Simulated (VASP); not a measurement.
# BeZn2Se3 at 2 levels of theory: results, times and hardware

The system is a crystal of composition BeZn2Se3. A run at the r²SCAN level (6 atoms, 8×8×8 k mesh) took 62 min in VASP, with 1 MPI rank on an AMD EPYC (Zen 5).

Cell: 6 atoms, space group Imm2, edges of 6.783 Å, angles of 146.5°, 60.2° and 131.5°, 21.31 Å³ per atom. Single points with forces and stress, computed with VASP 6.6.1. Settings: an 8×8×8 k mesh; no spin polarisation.

| Method | Basis | Gap (eV) | Pressure (GPa) | Largest force (eV/Å) | Wall time | Hardware | Notes |
| --- | --- | --- | --- | --- | --- | --- | --- |
| PBE | PAW (Be, Se, Zn), 520 eV | 1.86 | 0.2 | 0.015 | 22 min | 1 MPI rank, Intel Xeon Platinum 8259CL (Cascade Lake) | also fields on a grid |
| r²SCAN | PAW (Be, Se, Zn), 660 eV | 2.45 | −1.7 | 0.166 | 62 min | 1 MPI rank, AMD EPYC (Zen 5) |  |

No ratio is drawn from the two times, since the runs differ in hardware and settings. The time of r²SCAN includes a first step with PBE, which took 13 min.

Each step of the r²SCAN run was launched with `mpirun -np 1 vasp_std > vasp.out`.

Times are wall-clock times, each measured once on a host shared with other jobs, which makes it rough. Gaps are read on the k mesh, which can miss the band edges. Results belong to these settings; their convergence is not shown here.
